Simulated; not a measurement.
# The cost of calculations on Si5As3

The system is a crystal of composition Si5As3. A run at the r²SCAN level (16 atoms, 6×6×4 k mesh) needed 76 s, on 1 thread of an Intel Xeon Platinum 8259CL (Cascade Lake). Every run below took under five minutes.

Cell: 16 atoms, space group P-31m, edges of 6.709, 6.709 and 9.141 Å, angles of 90°, 90° and 120°, 22.27 Å³ per atom. Single points with forces and stress, run with an electronic-structure code. Settings: no spin polarisation. Each run used 1 thread of an Intel Xeon Platinum 8259CL (Cascade Lake).

| Method | Basis | k mesh | Gap (eV) | Pressure (GPa) | Largest force (eV/Å) | Wall time |
| --- | --- | --- | --- | --- | --- | --- |
| PBE | PAW, 420 eV | 3×3×2 | 0.72 | 0.0 | 0.018 | 9.0 s |
| r²SCAN | PAW, 500 eV | 6×6×4 | 0.71 | −1.8 | 0.289 | 76 s |

No cost ratio is given, since the runs differ in settings.

The r²SCAN run was launched with `dft run input.yaml --threads 1 --pin off --max-ram 2560MiB --backend cpu --events-out ev --progress --plain --runs-dir out`.

Times are wall-clock times, each measured once on a host shared with other jobs, which makes it rough. The times of the program are those of a development build of December 2026. Gaps are read on the k mesh, which can miss the band edges. Results belong to these settings; their convergence is not shown here.
